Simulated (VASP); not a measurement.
# YbTaO4: results and run times by method

The system is a crystal of composition YbTaO4. A run at the r²SCAN-D4 level (12 atoms, 5×5×5 k mesh) finished in 4.1 h in VASP, with 1 MPI rank on an Intel Xeon.

Cell: 12 atoms, space group P2/c, edges of 5.069, 5.401 and 5.252 Å, angles of 90°, 96.2° and 90°, 11.91 Å³ per atom. Single point with forces and stress, run with VASP 6.6.1. Settings: plane waves to 600 eV with PAW (O, Ta_pv, Yb); a 5×5×5 k mesh; no spin polarisation. PBEsol took 53 min with 1 MPI rank on an Intel Xeon. Result: no gap, pressure 1.3 GPa, largest force 0.128 eV/Å.

Another cell: 12 atoms, space group P2/c, edges of 5.072, 5.393 and 5.253 Å, angles of 90°, 96.2° and 90°, 11.90 Å³ per atom. Single point with forces, stress and fields on a grid, run with VASP 6.6.1. Settings: plane waves to 800 eV with PAW (O, Ta_pv, Yb); a 5×5×5 k mesh; no spin polarisation. r²SCAN-D4 took 4.1 h with 1 MPI rank on an Intel Xeon. Result: no gap, pressure 1.4 GPa, largest force 0.161 eV/Å.

The time of r²SCAN-D4 includes a first step with PBE, which took 3.0 h.

Each step of the r²SCAN-D4 run was launched with `mpirun -np 1 vasp_std > vasp.out`.

Times are wall-clock times, each measured once on a host shared with other jobs, which makes it rough. The results hold for the settings shown, and need not be converged.
